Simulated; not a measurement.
CH2LiS: results and run times by method

CH2LiS has 5 atoms, and is taken here with a charge of −1 and with spin multiplicity 1. A run at the CCSD(T)/def2-TZVPPD level (144 basis functions) finished in 36 s, on 2 threads of an Arm Neoverse V1.

Neighbour distances: C–S 1.60 Å, Li–C 1.86 Å, S–H 1.47 Å. Single points, computed with an electronic-structure code. Settings: def2-TZVPPD (144 functions). Each run used 2 threads of an Arm Neoverse V1.

Method     Energy (hartree)  Correlation energy (hartree)  HOMO–LUMO gap (eV)  Wall time  Notes
PBE-D4     −444.64990        –                             –                   8.5 s
r²SCAN-D4  −444.82658        –                             –                   14 s
B3LYP-D4   −444.91471        –                             –                   6.5 s
PBE0-D4    −444.66856        –                             0.98                5.5 s
ωB97M-V    −444.80680        –                             –                   11 s
CCSD(T)    −444.29993        −0.50479                      –                   36 s       6 frozen orbitals

At the same numerical settings on the same kind of machine, r²SCAN-D4 took about 1.6 times as long as PBE-D4, ωB97M-V about 1.2 times and CCSD(T) about 4.2 times. The highest filled level lies above zero in at least one run, where the extra charge is then held only by the finite basis. The T1 diagnostic reaches 0.052, so coupled cluster is less dependable here than usual.

The CCSD(T) run was launched with:
    dft run in.yaml --threads 2 --pin off --events-out ev --progress --plain --max-ram 4352MiB

Times are wall-clock times, each measured once on a host shared with other jobs, which makes it rough. The times of the program are those of a development build of December 2026. Unless noted, its times include a search for a lower state from other starts. The results hold for the settings shown, and need not be converged.
